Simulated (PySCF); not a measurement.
# Timings for C2N2O2Os: BLYP, B3LYP and more

C2N2O2Os has 7 atoms, and is taken here with a charge of +2 and with spin multiplicity 1. A run at the B3LYP level (116 basis functions) took 6.8 s in PySCF, on 2 threads of an Arm Neoverse V1, building on an earlier run. Every run below took under a minute.

Neighbour distances: Os–O 1.67 Å, Os–C 1.94 Å, C–N 1.19 Å. Single points with forces, run with PySCF 2.14.0. Settings: Os def2-SVP with ECP60, O def2-SVP, C def2-SVP, N def2-SVP (116 functions); density fitting; started from an earlier run. Hardware for each run: 2 threads of an Arm Neoverse V1.
- BLYP: 7.7 s; energy −425.54032 hartree, HOMO–LUMO gap 1.60 eV
- M06-L: 10 s; energy −425.54363 hartree, HOMO–LUMO gap 1.81 eV
- B3LYP: 6.8 s; energy −425.52833 hartree, HOMO–LUMO gap 2.79 eV
- ωB97X: 9.0 s; energy −425.36153 hartree, HOMO–LUMO gap 6.71 eV

No ratio to BLYP is drawn for M06-L, B3LYP or ωB97X, because of a start from an earlier run.

The B3LYP run was launched with `OMP_NUM_THREADS=2 python run.py`.

Each time is the wall time of a single run on a shared host, where other jobs can slow it. The results hold for the settings shown, and need not be converged.
